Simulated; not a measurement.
# The cost of calculations on HfSi2NH7OCl2

HfSi2NH7OCl2 has 14 atoms, and is taken here with a charge of +1 and with spin multiplicity 2. A run at the CCSD(T)/def2-TZVPP level (384 basis functions) took 5.2 min, on one NVIDIA H100 GPU and 2 threads of an AMD EPYC 7R13 (Zen 3). Every run below took under ten minutes.

Neighbour distances include: Hf–Cl 2.36 Å, Hf–Si 3.10 to 3.38 Å, Hf–O 1.89 Å, Hf–N 2.03 Å. Single points, run with an electronic-structure code. Settings: unrestricted; core potential. Each one ran with one NVIDIA H100 GPU and 2 threads of an AMD EPYC 7R13 (Zen 3).

| Method | Basis | Energy (hartree) | Correlation energy (hartree) | Wall time | Notes |
| --- | --- | --- | --- | --- | --- |
| PBE-D4 | def2-TZVPP (384 functions) | −1680.88322 | – | 19 s |  |
| r²SCAN-D4 | def2-TZVPP (384 functions) | −1681.53090 | – | 20 s |  |
| B3LYP-D4 | def2-TZVPP (384 functions) | −1681.79199 | – | 13 s |  |
| PBE0-D4 | def2-TZVPP (384 functions) | −1680.97429 | – | 9.5 s |  |
| ωB97M-V | def2-TZVPP (384 functions) | −1681.44767 | – | 13 s |  |
| B2PLYP | def2-TZVPP (384 functions) | −1680.97237 | – | 7.5 s | 22 frozen orbitals |
| MP2 | def2-QZVPP (685 functions) | −1679.39656 | −1.48553 | 16 s | 22 frozen orbitals |
| CCSD(T) | def2-TZVPP (384 functions) | −1679.34938 | −1.48953 | 5.2 min | 22 frozen orbitals |

No ratio to PBE-D4/def2-TZVPP is drawn for the higher levels, because of different settings or searches for a lower state.

The CCSD(T)/def2-TZVPP run was launched with `dft run in.yaml --threads 2 --pin off --events-out ev --progress --plain --max-ram 22528MiB --backend cuda --devices 0, --max-vram 18GiB`.

Times are wall-clock times, each measured once on a host shared with other jobs, which makes it rough. Other jobs may have used the GPU too. The program was a development build of December 2026, and later builds may differ in speed. Unless noted, its times include a search for a lower state from other starts. Results belong to these settings; their convergence is not shown here.
